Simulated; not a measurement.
# Timings for B2SiH4O: LDA, CCSD(T) and more

B2SiH4O (SMILES B[SiH]1BO1) has 8 atoms, and is taken here as neutral and with spin multiplicity 1. A run at the CCSD(T)/def2-TZVPP level (191 basis functions) needed 48 s, on 2 threads of an Arm Neoverse V1. Every run below took under a minute.

Neighbour distances include: Si–O 1.77 Å, B–Si 1.94 to 1.95 Å, B–O 1.32 Å, Si–H 1.48 Å. Single points, computed with an electronic-structure code. Hardware for each run: 2 threads of an Arm Neoverse V1.

| Method | Basis | Energy (hartree) | Correlation energy (hartree) | HOMO–LUMO gap (eV) | Dipole (D) | Wall time | Notes |
| --- | --- | --- | --- | --- | --- | --- | --- |
| LDA | def2-TZVPP (191 functions) | −414.56892 | – | 2.41 | – | 1.3 s |  |
| BLYP-D4 | def2-TZVPP (191 functions) | −416.83172 | – | 2.49 | – | 2.4 s |  |
| B97M-V | def2-TZVPP (191 functions) | −416.78676 | – | 2.82 | – | 10 s |  |
| r²SCAN-D4 | def2-TZVPP (191 functions) | −416.76068 | – | 2.86 | 0.66 | 4.6 s | also forces |
| CAM-B3LYP-D4 | def2-TZVPP (191 functions) | −416.80568 | – | 6.54 | – | 3.2 s |  |
| HSE06-D4 | def2-TZVPP (191 functions) | −416.56911 | – | 3.51 | – | 3.0 s |  |
| PBE0-D4 | def2-TZVPP (191 functions) | −416.58308 | – | 4.28 | – | 2.8 s |  |
| B2PLYP | def2-TZVPP (191 functions) | −416.63482 | – | – | – | 5.5 s | 8 frozen orbitals |
| MP2 | def2-QZVPP (361 functions) | −416.13117 | −0.58580 | – | – | 17 s | 8 frozen orbitals |
| RPA@PBE | def2-TZVPP (191 functions) | −416.42987 | −0.95281 | – | – | 5.5 s | 8 frozen orbitals |
| CCSD(T) | def2-TZVPP (191 functions) | −416.13891 | −0.60856 | – | – | 48 s | 8 frozen orbitals |

With matching settings and hardware, B2PLYP/def2-TZVPP took about 4.2 times as long as LDA/def2-TZVPP, RPA@PBE/def2-TZVPP about 4.2 times and CCSD(T)/def2-TZVPP about 37 times. No ratio to LDA/def2-TZVPP is drawn for r²SCAN-D4/def2-TZVPP or MP2/def2-QZVPP, since the runs differ in settings.

The CCSD(T)/def2-TZVPP run was launched with `dft run in.yaml --threads 2 --pin off --events-out ev --progress --plain --max-ram 4352MiB`.

Each time is the wall time of a single run on a host shared with other jobs, which makes it rough. The program was a development build of December 2026, and later builds may differ in speed. Unless noted, its times include a search for a lower state from other starts. The results hold for the settings shown, and need not be converged.
